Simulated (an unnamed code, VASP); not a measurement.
# The cost of calculations on BeSnP2

The system is a crystal of composition BeSnP2. A run at the HSE06 level (8 atoms, 4×4×4 k mesh) finished in 46 s in the unnamed code, on one NVIDIA H100 GPU and 2 threads of an AMD EPYC 7R13 (Zen 3).

Cell: 8 atoms, space group I-42d, edges of 6.646 Å, angles of 132°, 132° and 70.3°, 19.88 Å³ per atom. Single points with forces, stress and bands on a path, computed with the unnamed code. Settings: no spin polarisation.
- PBE (plane waves to 420 eV with PAW; 6×6×6 mesh; also fields on a grid): 14 s on 2 threads of an AMD EPYC 7R13 (Zen 3); gap 0.98 eV, pressure 1.2 GPa, largest force 0.238 eV/Å
- r²SCAN (plane waves to 500 eV with PAW; 6×6×6 mesh; also fields on a grid): 15 s on 2 threads of an AMD EPYC 7R13 (Zen 3); gap 1.20 eV, pressure 0.0 GPa, largest force 0.005 eV/Å
- HSE06 (plane waves to 420 eV with PAW; 4×4×4 mesh; also fields on a grid): 46 s on one NVIDIA H100 GPU and 2 threads of an AMD EPYC 7R13 (Zen 3); gap 1.64 eV, pressure −0.8 GPa, largest force 0.044 eV/Å
- PBE0 (plane waves to 420 eV with PAW; 4×4×4 mesh): 2.0 min on one NVIDIA H100 GPU and 2 threads of an AMD EPYC 7R13 (Zen 3); gap 2.29 eV, pressure −0.9 GPa, largest force 0.074 eV/Å

No ratio to PBE is drawn for r²SCAN, HSE06 or PBE0, since the runs differ in hardware or settings.

Starting cell: 8 atoms, space group I-42d, edges of 6.611 Å, angles of 132°, 132° and 70.2°, 19.52 Å³ per atom. Relaxation of cell and atoms, run with VASP 6.6.1. Settings: plane waves to 660 eV with PAW (Be, P, Sn_d); a 6×6×6 k mesh; no spin polarisation; r²SCAN+rVV10 with 1 MPI rank on an AMD EPYC (Zen 5). Result: relaxed volume 19.72 Å³/atom, gap 1.18 eV.

r²SCAN+rVV10 includes a first relaxation with PBE.

Each step of the r²SCAN+rVV10 run was launched with `mpirun -np 1 vasp_std > vasp.out`.

Times are wall-clock times, each measured once on a shared host, where other jobs can slow it. Other jobs may have used the GPU too. The unnamed code was a development build of December 2026, and later builds may differ in speed. Gaps are read on the k mesh, which can miss the band edges. The results hold for the settings shown, and need not be converged.
